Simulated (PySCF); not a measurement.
# C3HF5O2: results and run times by method

C3HF5O2 (SMILES O=C(OC(F)(F)F)C(F)F) has 11 atoms, and is taken here as neutral and with spin multiplicity 1. An NMR calculation at the PBE0/pcSseg-1 level (175 basis functions) finished in 21 s in PySCF, on 1 thread of an Arm Neoverse V2. Every run below took under a minute.

Neighbour distances: C–F 1.32 to 1.35 Å, C–O 1.18 to 1.36 Å, C–C 1.55 Å, C–H 1.10 Å. NMR calculations, run with PySCF 2.14.0 (with in-house routines). Settings: pcSseg-1 (175 functions); density fitting.

| Method | Mean C shielding (ppm) | Mean H shielding (ppm) | HOMO–LUMO gap (eV) | Wall time | Hardware | Notes |
| --- | --- | --- | --- | --- | --- | --- |
| LDA | 39.7 | 24.33 | 4.91 | 11 s | 1 thread, Intel Xeon Platinum 8488C (Sapphire Rapids) | continuum solvent, acetonitrile |
| PBE0 | 50.8 | 25.40 | 7.85 | 21 s | 1 thread, Arm Neoverse V2 | also fields on a grid |

No cost ratio is given, since the runs differ in hardware and settings.

Times are wall-clock times, each measured once on a shared host, where other jobs can slow it. The results hold for the settings shown, and need not be converged.
